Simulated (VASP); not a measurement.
# What PBE and G₀W₀+BSE@PBEsol cost for BaC2

The system is a crystal of composition BaC2. A run at the G₀W₀+BSE@PBEsol level (3 atoms, 3×3×3 k mesh) finished in 2.4 min in VASP, with 1 MPI rank on an Intel Xeon Platinum 8488C (Sapphire Rapids). Every run below took under ten minutes.

Cell: 3 atoms, space group R-3m, edges of 3.915 Å, angles of 84°, 19.69 Å³ per atom. Single points, computed with VASP 6.6.1. Settings: no spin polarisation.
- PBE (plane waves to 500 eV with PAW (Ba_sv_GW, C_GW); 3×3×3 mesh; also forces and stress): 28 s with 1 MPI rank on an Intel Xeon Platinum 8175M (Skylake); gap 1.70 eV, largest force 0.097 eV/Å
- HSE06 (plane waves to 520 eV with PAW (Ba_sv, C); 4×4×4 mesh; PRECFOCK = Fast; also forces, stress and bands on a path): 8.4 min with 1 MPI rank on an Intel Xeon 6975P-C (Granite Rapids); gap 2.60 eV, pressure −1.3 GPa, largest force 0.832 eV/Å
- evGW₀@PBE (plane waves to 500 eV with PAW (Ba_sv_GW, C_GW); 3×3×3 mesh; 207 bands; screening to 100 eV; 4 iterations; PRECFOCK = Fast): 7.3 min with 1 MPI rank on an Intel Xeon Platinum 8175M (Skylake); gap 3.17 eV
- G₀W₀+BSE@PBEsol (plane waves to 500 eV with PAW (Ba_sv_GW, C_GW); 3×3×3 mesh; 143 bands; screening to 100 eV; BSE over 3 filled and 6 empty bands; PRECFOCK = Fast in GW): 2.4 min with 1 MPI rank on an Intel Xeon Platinum 8488C (Sapphire Rapids); gap 2.92 eV, lowest direct exciton 2.86 eV

No ratio to PBE is drawn for HSE06, evGW₀@PBE or G₀W₀+BSE@PBEsol, since the runs differ in hardware or settings. The 3.17 eV of evGW₀@PBE is a quasiparticle gap; its starting point has 1.70 eV. The exciton of G₀W₀+BSE@PBEsol is to be compared with that run's direct quasiparticle gap of 3.62 eV. The time of HSE06 includes a first step with PBE, which took 5.6 s. Of the 2.4 min for G₀W₀+BSE@PBEsol, the GW step itself took 52 s and the BSE step took 7.0 s.

Each step of the G₀W₀+BSE@PBEsol run was launched with `mpirun -np 1 vasp_std > vasp.out`.

Times are wall-clock times, each measured once on a host shared with other jobs, which makes it rough. Gaps are read on the k mesh, which can miss the band edges. Results belong to these settings; their convergence is not shown here.
